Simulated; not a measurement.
# C7H8Cl at 3 levels of theory: results, times and hardware

C7H8Cl (SMILES ClCC1=C[CH+]CC=C1) has 16 atoms, and is taken here with a charge of +1 and with spin multiplicity 1. A run at the CCSD(T)/def2-SVP level (156 basis functions) needed 50 s, on 4 threads of an Arm Neoverse V1.

Neighbour distances: C–Cl 1.77 Å, C–C 1.37 to 1.49 Å, C–H 1.09 to 1.12 Å. Single points, computed with an electronic-structure code. Each one ran with 4 threads of an Arm Neoverse V1.

| Method | Basis | Energy (hartree) | Correlation energy (hartree) | Wall time | Notes |
| --- | --- | --- | --- | --- | --- |
| MP2 | def2-TZVPP (371 functions) | −730.35368 | −1.28275 | 15 s | 12 frozen orbitals |
| CCSD(T) | def2-SVP (156 functions) | −729.76824 | −1.15066 | 50 s | 12 frozen orbitals |

No ratio is drawn from the two times, since the runs differ in settings.

Another geometry was used too. Neighbour distances: C–Cl 1.81 Å, C–C 1.36 to 1.48 Å, C–H 1.08 to 1.10 Å. Single point, run with an electronic-structure code. Settings: def2-SVP (156 functions); no search from other starts. r²SCAN-D4 took 2.5 s on 4 threads of an Arm Neoverse V1. Result: energy −730.92945 hartree.

The CCSD(T)/def2-SVP run was launched with `dft run input.yaml --threads 4 --pin off --max-ram 7830MiB --events-out events.jsonl --progress --plain --runs-dir runs`.

Times are wall-clock times, each measured once on a host shared with other jobs, which makes it rough. The program was a development build of December 2026, and later builds may differ in speed. Unless noted, its times include a search for a lower state from other starts. Results belong to these settings; their convergence is not shown here.
